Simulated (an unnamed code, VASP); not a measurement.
# Timings for GaPSe4: r²SCAN

The system is a crystal of composition GaPSe4. A relaxation of the atoms at the r²SCAN level (6 atoms, 4×4×4 k mesh) took 2.7 min in the unnamed code, on 2 threads of an Arm Neoverse V1, building on an earlier run.

Starting cell: 6 atoms, space group I222, edges of 5.746, 6.129 and 6.490 Å, angles of 61.8°, 63.7° and 90°, 29.04 Å³ per atom. Relaxation of the atoms, run with the unnamed code. Further output: DOS, Bader charges, populations and fields on a grid. Settings: plane waves to 500 eV with PAW; a 4×4×4 k mesh; no spin polarisation; started from an earlier run. r²SCAN took 2.7 min on 2 threads of an Arm Neoverse V1. Result: gap 1.54 eV.

Another cell: 6 atoms, space group I222, edges of 5.724, 6.105 and 6.465 Å, angles of 61.8°, 63.7° and 90°, 28.70 Å³ per atom. Single point with forces and stress, run with VASP 6.6.1. Settings: plane waves to 500 eV with PAW (Ga_d, P, Se); a 5×5×5 k mesh; no spin polarisation. PBE result: gap 0.55 eV, pressure 16.7 GPa, largest force 7.518 eV/Å.

The forces show that the atoms are well away from equilibrium.

The r²SCAN run was launched with `dft run input.yaml --threads 2 --pin off --max-ram 2560MiB --backend cpu --events-out ev --progress --plain --runs-dir out`.

Times are wall-clock times, each measured once on a shared host, where other jobs can slow it. The times of the unnamed code are those of a development build of December 2026. Gaps are read on the k mesh, which can miss the band edges. The results hold for the settings shown, and need not be converged.
